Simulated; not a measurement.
# GaGeH3F2 at 3 levels of theory: results, times and hardware

GaGeH3F2 (SMILES [F+]1[GaH2-][F+][GeH-]1) has 7 atoms, and is taken here as neutral and with spin multiplicity 1. A run at the CCSD(T)/def2-SVP level (107 basis functions) needed 22 s, on 1 thread of an Intel Xeon at 2.7 GHz. Every run below took under a minute.

Neighbour distances: Ge–F 1.99 Å, Ga–F 1.95 Å, Ge–H 1.62 Å, Ga–H 1.56 Å. Single points, computed with an electronic-structure code. Each run used 1 thread of an Intel Xeon at 2.7 GHz.
- MP2 (def2-TZVPP, 200 functions; 20 frozen orbitals): 11 s; energy −4200.38938 hartree, correlation energy −0.97854 hartree
- CCSD(T) (def2-SVP, 107 functions; 20 frozen orbitals): 22 s; energy −4199.48643 hartree, correlation energy −0.83739 hartree

No ratio is drawn from the two times, since the runs differ in settings.

Another geometry was used too. Neighbour distances: Ge–F 2.14 to 2.16 Å, Ga–F 1.96 to 1.97 Å, Ge–H 1.63 Å, Ga–H 1.53 Å. Single point, computed with an electronic-structure code. Settings: def2-SVP (107 functions); no search from other starts. r²SCAN-D4 took 2.9 s on 1 thread of an Intel Xeon at 2.7 GHz. Result: energy −4202.65419 hartree, HOMO–LUMO gap 3.92 eV.

The CCSD(T)/def2-SVP run was launched with `dft run input.yaml --threads 1 --pin off --max-ram 2610MiB --events-out events.jsonl --progress --plain --runs-dir runs`.

Each time is the wall time of a single run on a shared host, where other jobs can slow it. The program was a development build of December 2026, and later builds may differ in speed. Unless noted, its times include a search for a lower state from other starts. The results hold for the settings shown, and need not be converged.
